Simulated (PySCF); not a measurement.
# C6H12Se at 2 levels of theory: results, times and hardware

C6H12Se (SMILES CC1CCC(C)[Se]1) has 19 atoms, and is taken here as neutral and with spin multiplicity 1. An NMR calculation at the PBE0/pcSseg-1 level (203 basis functions) finished in 35 s in PySCF, on 1 thread of an Arm Neoverse V2. Every run below took under a minute.

Neighbour distances: C–Se 2.00 Å, C–C 1.52 to 1.53 Å, C–H 1.09 Å. NMR calculations, computed with PySCF 2.14.0 (with in-house routines). Settings: pcSseg-1 (203 functions); density fitting. Each run used 1 thread of an Arm Neoverse V2.

| Method | Mean C shielding (ppm) | Mean H shielding (ppm) | HOMO–LUMO gap (eV) | Wall time | Notes |
| --- | --- | --- | --- | --- | --- |
| B97-D | 138.4 | 29.68 | 4.24 | 22 s | continuum solvent, methanol |
| PBE0 | 146.3 | 29.74 | 6.15 | 35 s | also field gradients and fields on a grid |

No cost ratio is given, since the runs differ in settings.

Times are wall-clock times, each measured once on a shared host, where other jobs can slow it. The results hold for the settings shown, and need not be converged.
